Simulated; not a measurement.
C2H5FGeO: results and run times by method

C2H5FGeO (SMILES [F][GeH]1[CH2]O[CH2]1) has 10 atoms, and is taken here as neutral and with spin multiplicity 1. A run at the CCSD(T)/def2-TZVPP level (242 basis functions) finished in 54 s, on 4 threads of an Intel Xeon 6975P-C (Granite Rapids). Every run below took under a minute.

Neighbour distances include: Ge–F 1.74 Å, Ge–C 1.97 Å, C–O 1.43 Å, Ge–H 1.54 Å. Single points, computed with an electronic-structure code. Each one ran with 4 threads of an Intel Xeon 6975P-C (Granite Rapids).

Method      Basis                       Energy (hartree)  Correlation energy (hartree)  HOMO–LUMO gap (eV)  Dipole (D)  Wall time  Notes
LDA         def2-TZVPP (242 functions)  −2326.32073       –                             5.22                –           0.75 s
BLYP-D4     def2-TZVPP (242 functions)  −2331.39602       –                             5.41                –           1.1 s
B97M-V      def2-TZVPP (242 functions)  −2330.93883       –                             6.12                –           4.1 s
r²SCAN-D4   def2-TZVPP (242 functions)  −2331.25191       –                             6.08                1.31        2.4 s      also forces
HF          pcseg-2 (233 functions)     −2328.39976       –                             –                   1.59        0.85 s     density fitting; also forces
HSE06-D4    def2-TZVPP (242 functions)  −2330.84641       –                             7.09                –           2.0 s
PBE0-D4     def2-TZVPP (242 functions)  −2330.85819       –                             7.87                –           1.6 s
r²SCAN0-D4  def2-TZVPP (242 functions)  −2331.19848       –                             8.30                –           2.6 s
PBE-QIDH    def2-TZVPP (242 functions)  −2330.49156       –                             –                   –           3.1 s      13 frozen orbitals
MP2         def2-QZVPP (467 functions)  −2329.85997       −1.40278                      –                   –           14 s       13 frozen orbitals
RPA@PBE     def2-TZVPP (242 functions)  −2330.00153       −1.67560                      –                   –           3.8 s      13 frozen orbitals
CCSD(T)     def2-TZVPP (242 functions)  −2329.53939       −1.13620                      –                   –           54 s       13 frozen orbitals

On like hardware and at like settings, PBE-QIDH/def2-TZVPP took about 2.7 times as long as BLYP-D4/def2-TZVPP, RPA@PBE/def2-TZVPP about 3.3 times and CCSD(T)/def2-TZVPP about 47 times. No ratio to BLYP-D4/def2-TZVPP is drawn for r²SCAN-D4/def2-TZVPP or MP2/def2-QZVPP, since the runs differ in settings.

The CCSD(T)/def2-TZVPP run was launched with:
    dft run in.yaml --threads 4 --pin off --events-out ev --progress --plain --max-ram 10444MiB

Times are wall-clock times, each measured once on a shared host, where other jobs can slow it. The program was a development build of December 2026, and later builds may differ in speed. Unless noted, its times include a search for a lower state from other starts. Results belong to these settings; their convergence is not shown here.
